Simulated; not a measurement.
# What PBE and PBE0 cost for C24H14S6

C24H14S6 (SMILES c1csc(-c2ccc(-c3ccc(-c4ccc(-c5ccc(-c6cccs6)s5)s4)s3)s2)c1) has 44 atoms, and is taken here as neutral and with spin multiplicity 1. A run at the PBE0-D4/def2-TZVP level (1050 basis functions) finished in 10 s, on one NVIDIA H100 GPU and 2 threads of an AMD EPYC 7R13 (Zen 3), building on an earlier run. Every run below took under a minute.

Neighbour distances: C–S 1.73 to 1.75 Å, C–C 1.38 to 1.45 Å, C–H 1.10 Å. Single points, run with an electronic-structure code. Settings: def2-TZVP (1050 functions); no search from other starts; density fitting; started from an earlier run. Each one ran with one NVIDIA H100 GPU and 2 threads of an AMD EPYC 7R13 (Zen 3).

| Method | Energy (hartree) | HOMO–LUMO gap (eV) | Wall time | Notes |
| --- | --- | --- | --- | --- |
| PBE-D4 | −3310.44467 | 1.49 | 8.5 s |  |
| r²SCAN-D4 | −3311.88411 | 1.60 | 12 s | also forces |
| PBE0-D4 | −3310.66848 | 2.71 | 10 s |  |

No ratio to PBE-D4 is drawn for r²SCAN-D4 or PBE0-D4, because of different settings or a start from an earlier run.

The PBE0-D4 run was launched with `dft run in.yaml --threads 2 --pin off --events-out ev --progress --plain --max-ram 32768MiB --backend cuda --devices 0, --max-vram 18GiB`.

Each time is the wall time of a single run on a host shared with other jobs, which makes it rough. Other jobs may have used the GPU too. The program was a development build of December 2026, and later builds may differ in speed. Results belong to these settings; their convergence is not shown here.
